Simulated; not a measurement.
# What PBE and B3LYP cost for C6H15NbO3S

C6H15NbO3S has 26 atoms, and is taken here with a charge of −1 and with spin multiplicity 2. A run at the B3LYP-D4/def2-TZVP level (446 basis functions) took 9.5 s, on one NVIDIA H100 GPU and 2 threads of an AMD EPYC 7R13 (Zen 3), building on an earlier run. Every run below took under a minute.

Neighbour distances include: Nb–S 2.19 Å, Nb–O 1.89 Å, C–O 1.42 Å, C–C 1.52 Å. Single points, computed with an electronic-structure code. Settings: def2-TZVP (446 functions); unrestricted; no search from other starts; density fitting; core potential. Hardware for each run: one NVIDIA H100 GPU and 2 threads of an AMD EPYC 7R13 (Zen 3).
- PBE-D4 (started from an earlier run): 10 s; energy −918.22832 hartree
- B3LYP-D4 (started from an earlier run): 9.5 s; energy −919.00971 hartree
- PBE0-D4: 11 s; energy −918.25079 hartree

No ratio to PBE-D4 is drawn for B3LYP-D4 or PBE0-D4, because of different settings or a start from an earlier run. The highest filled level lies above zero in at least one run, where the extra charge is then held only by the finite basis.

The B3LYP-D4 run was launched with `dft run in.yaml --threads 2 --pin off --events-out ev --progress --plain --max-ram 32768MiB --backend cuda --devices 0, --max-vram 18GiB`.

Each time is the wall time of a single run on a shared host, where other jobs can slow it. Other jobs may have used the GPU too. The times of the program are those of a development build of December 2026. The results hold for the settings shown, and need not be converged.
